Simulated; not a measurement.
# What PBE and HSE06 cost for SrHf7O16

The system is a supercell of composition SrHf7O16 with a charge of −2 per cell. A run at the HSE06 level (24 atoms, 1×1×1 shifted k mesh) took 8.7 s, on one NVIDIA H100 GPU and 2 threads of an AMD EPYC 7R13 (Zen 3), building on an earlier run.

Cell: 24 atoms, edges of 7.192, 7.352 and 7.330 Å, angles of 58.7°, 60.8° and 60.5°, 11.41 Å³ per atom. Single points with forces, computed with an electronic-structure code. Settings: a 1×1×1 shifted k mesh; no spin polarisation. Hardware for each run: one NVIDIA H100 GPU and 2 threads of an AMD EPYC 7R13 (Zen 3).
- PBE (plane waves to 550 eV with PAW (an earlier set)): 1.6 s; gap 4.60 eV, largest force 0.015 eV/Å
- r²SCAN (plane waves to 500 eV with PAW (an earlier set)): 3.2 s; gap 5.10 eV, largest force 0.248 eV/Å
- HSE06 (plane waves to 420 eV with PAW (an earlier set); started from an earlier run; also populations and analysis of states): 8.7 s; gap 6.29 eV, largest force 0.230 eV/Å

No ratio to PBE is drawn for r²SCAN or HSE06, since the runs differ in settings.

Times are wall-clock times, each measured once on a host shared with other jobs, which makes it rough. Other jobs may have used the GPU too. The times of the program are those of a development build of December 2026. Gaps lie between the cell's highest filled and lowest empty level on the k mesh. The 1×1×1 mesh is coarse, and a denser one would cost more. Results belong to these settings; their convergence is not shown here.
